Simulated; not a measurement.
# What PBE and r²SCAN cost for In2HI3

The system is a crystal of composition In2HI3. A run at the r²SCAN level (6 atoms, 6×6×4 k mesh) needed 23 s, on 1 thread of an Intel Xeon 6975P-C (Granite Rapids). Every run below took under a minute.

Starting cell: 6 atoms, space group P3m1, edges of 5.388, 5.388 and 8.741 Å, angles of 90°, 90° and 120°, 36.62 Å³ per atom. Relaxation of cell and atoms, run with an electronic-structure code. Settings: plane waves to 420 eV with PAW; a 3×3×2 k mesh; no spin polarisation. PBE took 53 s on 1 thread of an Intel Xeon 6975P-C (Granite Rapids). Result: relaxed volume 42.42 Å³/atom, gap 1.65 eV.

Another cell: 6 atoms, space group P3m1, edges of 4.860, 4.860 and 13.178 Å, angles of 90°, 90° and 120°, 44.93 Å³ per atom. Single point with forces and stress, computed with an electronic-structure code. Settings: plane waves to 500 eV with PAW; a 6×6×4 k mesh; no spin polarisation. r²SCAN took 23 s on 1 thread of an Intel Xeon 6975P-C (Granite Rapids). Result: gap 2.06 eV, pressure −0.5 GPa, largest force 0.253 eV/Å.

The r²SCAN run was launched with `dft run input.yaml --threads 1 --pin off --max-ram 2560MiB --backend cpu --events-out ev --progress --plain --runs-dir out`.

Times are wall-clock times, each measured once on a shared host, where other jobs can slow it. The times of the program are those of a development build of December 2026. Gaps are read on the k mesh, which can miss the band edges. The results hold for the settings shown, and need not be converged.
